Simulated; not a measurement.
# BSiH3Cl at 2 levels of theory: results, times and hardware

BSiH3Cl has 6 atoms, and is taken here with a charge of +1 and with spin multiplicity 1. A run at the r²SCAN-D4/def2-SVP level (65 basis functions) finished in 2.9 s, on 1 thread of an AMD EPYC (Zen 3). Every run below took under ten seconds.

Neighbour distances: B–Cl 1.63 Å, Si–H 1.49 Å, B–H 1.17 to 1.24 Å. No bond of normal length joins BH2Cl and SiH, which come within 2.10 Å. Single points, computed with an electronic-structure code. Each run used 1 thread of an AMD EPYC (Zen 3).
- r²SCAN-D4 (def2-SVP, 65 functions; no search from other starts): 2.9 s; energy −775.63936 hartree, HOMO–LUMO gap 2.54 eV
- HF (STO-3G, 26 functions): 0.42 s; energy −766.03296 hartree

No ratio is drawn from the two times, since the runs differ in settings.

The r²SCAN-D4/def2-SVP run was launched with `dft run input.yaml --threads 1 --pin off --max-ram 2610MiB --events-out events.jsonl --progress --plain --runs-dir runs`.

Each time is the wall time of a single run on a host shared with other jobs, which makes it rough. The times of the program are those of a development build of December 2026. Unless noted, its times include a search for a lower state from other starts. Results belong to these settings; their convergence is not shown here.
